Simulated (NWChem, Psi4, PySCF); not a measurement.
How long does B2PLYP take for C3H3?

C3H3 (SMILES [C-]#CC) has 6 atoms, and is taken here with a charge of −1 and with spin multiplicity 1. A run at the B2PLYP/def2-TZVP level (111 basis functions) needed 13 s in Psi4, on 1 thread of an Intel Xeon 6975P-C (Granite Rapids).

Neighbour distances: C–C 1.23 to 1.49 Å, C–H 1.11 Å. Single points, computed with Psi4 1.11.

Method   Basis                        Energy (hartree)  Correlation energy (hartree)  HOMO–LUMO gap (eV)  Wall time  Hardware                                             Notes
r²SCAN   6-311G** (72 functions)      −115.97060        –                             4.63                26 s       1 thread, Intel Xeon Platinum 8375C (Ice Lake)       also forces
HF       STO-3G (18 functions)        −113.65314        –                             19.14               0.84 s     1 thread, AMD EPYC 9R45 (Zen 5)                      also forces
PBE0     def2-SVP (57 functions)      −115.78055        –                             6.25                19 s       1 thread, Intel Xeon Platinum 8259CL (Cascade Lake)  also forces
ωB97M-V  def2-TZVP (111 functions)    −116.01868        –                             9.58                73 s       1 thread, Intel Xeon 6975P-C (Granite Rapids)
ωB97X    aug-pcseg-2 (207 functions)  −116.08192        –                             6.45                9.3 s      1 thread, AMD EPYC 9R45 (Zen 5)                      DKH3; density fitting
B2PLYP   def2-TZVP (111 functions)    −115.96267        –                             –                   13 s       1 thread, Intel Xeon 6975P-C (Granite Rapids)        3 frozen orbitals; density fitting for correlation
MP2      3-21G (33 functions)         −114.83427        −0.26265                      –                   0.88 s     1 thread, AMD EPYC 9R45 (Zen 5)                      3 frozen orbitals
CCSD(T)  jun-cc-pVDZ (69 functions)   −115.70740        −0.45343                      –                   11 s       1 thread, AMD EPYC 9R45 (Zen 5)                      no frozen orbitals

No ratio to r²SCAN/6-311G** is drawn for the higher levels, since the runs differ in hardware and settings. The highest filled level lies above zero in at least one run, where the extra charge is then held only by the finite basis.

Another geometry was used too. Neighbour distances: C–C 1.25 to 1.46 Å, C–H 1.11 Å. Single points, run with PySCF 2.14.0 (with in-house routines). Settings: ma-def2-TZVP (123 functions); density fitting. Each one ran with 1 thread of an Arm Neoverse V1.

Method         Energy (hartree)  HOMO–LUMO gap (eV)
BP86-D3(BJ)    −116.08167        2.59
r²SCAN-D3(BJ)  −115.99952        3.25
HF             −115.28257        7.30
HSE06          −115.93504        3.31

The highest filled level lies above zero in at least one run, where the extra charge is then held only by the finite basis.

Neighbour distances: C–C 1.23 to 1.49 Å, C–H 1.11 Å. Single points, run with NWChem 7.3.0.

Method  Basis                     Energy (hartree)  Correlation energy (hartree)  HOMO–LUMO gap (eV)  Hardware                                              Notes
Slater  pcseg-2 (132 functions)   −113.61380        –                             2.62                1 thread, Intel Xeon Platinum 8581C (Emerald Rapids)
r²SCAN  6-311G**                  −115.97061        –                             –                   1 thread, Intel Xeon Platinum 8259CL (Cascade Lake)   also forces
B3LYP   6-311+G** (84 functions)  −116.07135        –                             4.11                1 thread, Intel Xeon Platinum 8259CL (Cascade Lake)   also forces
MP2     6-31G** (57 functions)    −115.61135        −0.39221                      –                   1 thread, Intel Xeon Platinum 8259CL (Cascade Lake)   3 frozen orbitals; also forces

No ratio to Slater/pcseg-2 is drawn for r²SCAN/6-311G**, B3LYP/6-311+G** or MP2/6-31G**, since the runs differ in hardware and settings. The highest filled level lies above zero in at least one run, where the extra charge is then held only by the finite basis.

The B2PLYP/def2-TZVP run was launched with:
    python calc.py

Each time is the wall time of a single run on a host shared with other jobs, which makes it rough. Results belong to these settings; their convergence is not shown here.
